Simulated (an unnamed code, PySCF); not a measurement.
How long does CCSD(T) take for C4H12P2?

C4H12P2 (SMILES CC(C)P(C)P) has 18 atoms, and is taken here as neutral and with spin multiplicity 1. A run at the CCSD(T)/def2-SVP level (152 basis functions) needed 30 s in the unnamed code, on 4 threads of an Arm Neoverse V1.

Neighbour distances include: P–P 2.26 Å, C–P 1.87 to 1.90 Å, C–C 1.53 Å, P–H 1.44 Å. Single points, computed with the unnamed code. Each one ran with 4 threads of an Arm Neoverse V1.

Method   Basis                       Energy (hartree)  Correlation energy (hartree)  Wall time  Notes
MP2      def2-TZVPP (376 functions)  −841.04091        −1.02992                      11 s       14 frozen orbitals
CCSD(T)  def2-SVP (152 functions)    −840.55434        −0.95130                      30 s       14 frozen orbitals

No ratio is drawn from the two times, since the runs differ in settings.

Another geometry was used too. Neighbour distances include: P–P 2.18 Å, C–P 1.86 to 1.88 Å, C–C 1.52 Å, P–H 1.39 Å. NMR calculation with field gradients, computed with PySCF 2.14.0 (with in-house routines). Settings: pcSseg-1 (176 functions); density fitting; PBE0. Result: mean C shielding 162.4 ppm, mean H shielding 30.43 ppm, HOMO–LUMO gap 6.58 eV.

Another geometry was used too. Neighbour distances include: P–P 2.18 Å, C–P 1.86 to 1.88 Å, C–C 1.52 to 1.53 Å, P–H 1.39 Å. Single point, computed with the unnamed code. Settings: def2-SVP (152 functions); no search from other starts. r²SCAN-D4 took 2.3 s on 4 threads of an Arm Neoverse V1. Result: energy −841.87461 hartree.

The CCSD(T)/def2-SVP run was launched with:
    dft run input.yaml --threads 4 --pin off --max-ram 7830MiB --events-out events.jsonl --progress --plain --runs-dir runs

Each time is the wall time of a single run on a host shared with other jobs, which makes it rough. The times of the unnamed code are those of a development build of December 2026. Unless noted, its times include a search for a lower state from other starts. The results hold for the settings shown, and need not be converged.
